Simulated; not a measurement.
# What PBEsol and HSE06 cost for Ga47BN48

The system is a supercell of composition Ga47BN48. A relaxation of the atoms at the HSE06 level (96 atoms, 1×1×1 shifted k mesh) took 96 s, on one NVIDIA H100 GPU and 11 threads of an AMD EPYC 7R13 (Zen 3). Every run below took under five minutes.

Starting cell: 96 atoms, edges of 9.548, 11.025 and 10.371 Å, angles of 90°, 11.37 Å³ per atom. Relaxation of the atoms, run with an electronic-structure code. Further output: populations and analysis of states. Settings: plane waves to 420 eV with PAW; a 1×1×1 shifted k mesh; no spin polarisation; symmetry off. HSE06 took 96 s on one NVIDIA H100 GPU and 11 threads of an AMD EPYC 7R13 (Zen 3). Result: gap 4.29 eV.

Starting cell: 96 atoms, edges of 9.548, 11.025 and 10.371 Å, angles of 90°, 11.37 Å³ per atom. Its atoms' positions may differ from those above. Relaxation of the atoms, computed with an electronic-structure code. Further output: populations. Settings: plane waves to 420 eV with PAW; a 1×1×1 shifted k mesh; no spin polarisation; symmetry off. PBEsol took 27 s on one NVIDIA H100 GPU and 11 threads of an AMD EPYC 7R13 (Zen 3). Result: gap 2.96 eV.

A busy host probably lengthened the run of PBEsol.

The HSE06 run was launched with `dft run in.yaml --threads 11 --pin off --max-ram 161500MiB --runs-dir r --events-out ev --progress --plain --backend cuda --devices 0, --max-vram 75GiB`.

Times are wall-clock times, each measured once on a shared host, where other jobs can slow it. Other jobs may have used the GPU too. The program was a development build of December 2026, and later builds may differ in speed. Gaps lie between the cell's highest filled and lowest empty level on the k mesh. Results belong to these settings; their convergence is not shown here.
